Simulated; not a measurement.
# C4H7BO2 at 2 levels of theory: results, times and hardware

C4H7BO2 (SMILES C=C1CC1B(O)O) has 14 atoms, and is taken here as neutral and with spin multiplicity 1. A run at the r²SCAN-D4/def2-SVP level (133 basis functions) needed 1.6 s, on 4 threads of an Arm Neoverse V1.

Neighbour distances include: B–O 1.35 to 1.37 Å, C–C 1.31 to 1.53 Å, B–C 1.58 Å, O–H 0.95 to 0.96 Å. Single points, run with an electronic-structure code. Hardware for each run: 4 threads of an Arm Neoverse V1.

| Method | Basis | Energy (hartree) | Wall time | Notes |
| --- | --- | --- | --- | --- |
| r²SCAN-D4 | def2-SVP (133 functions) | −331.55619 | 1.6 s | no search from other starts |
| HF | STO-3G (42 functions) | −325.77440 | 0.16 s |  |

No ratio is drawn from the two times, since the runs differ in settings.

The r²SCAN-D4/def2-SVP run was launched with `dft run input.yaml --threads 4 --pin off --max-ram 7830MiB --events-out events.jsonl --progress --plain --runs-dir runs`.

Each time is the wall time of a single run on a shared host, where other jobs can slow it. The times of the program are those of a development build of December 2026. Unless noted, its times include a search for a lower state from other starts. Results belong to these settings; their convergence is not shown here.
